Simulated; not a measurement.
# The cost of calculations on CH7NO2Si2

CH7NO2Si2 (SMILES O=C[SiH2]N[SiH2]O) has 13 atoms, and is taken here as neutral and with spin multiplicity 1. A run at the CCSD(T)/def2-SVP level (127 basis functions) finished in 78 s, on 2 threads of an AMD EPYC (Zen 3). Every run below took under five minutes.

Neighbour distances include: Si–O 1.65 Å, Si–N 1.73 to 1.75 Å, Si–C 1.95 Å, C–O 1.22 Å. Single points, run with an electronic-structure code. Hardware for each run: 2 threads of an AMD EPYC (Zen 3).

| Method | Basis | Energy (hartree) | Correlation energy (hartree) | Wall time | Notes |
| --- | --- | --- | --- | --- | --- |
| MP2 | def2-TZVPP (306 functions) | −825.28691 | −1.08287 | 41 s | 14 frozen orbitals |
| CCSD(T) | def2-SVP (127 functions) | −824.62776 | −0.93927 | 78 s | 14 frozen orbitals |

No cost ratio is given, since the runs differ in settings.

Another geometry was used too. Neighbour distances include: Si–O 1.60 Å, Si–N 1.71 to 1.76 Å, Si–C 1.92 Å, C–O 1.21 Å. Single point, run with an electronic-structure code. Settings: def2-SVP (127 functions); no search from other starts. r²SCAN-D4 took 6.9 s on 2 threads of an AMD EPYC (Zen 3). Result: energy −826.01397 hartree, HOMO–LUMO gap 3.32 eV.

The CCSD(T)/def2-SVP run was launched with `dft run input.yaml --threads 2 --pin off --max-ram 5220MiB --events-out events.jsonl --progress --plain --runs-dir runs`.

Each time is the wall time of a single run on a host shared with other jobs, which makes it rough. The times of the program are those of a development build of December 2026. Unless noted, its times include a search for a lower state from other starts. The results hold for the settings shown, and need not be converged.
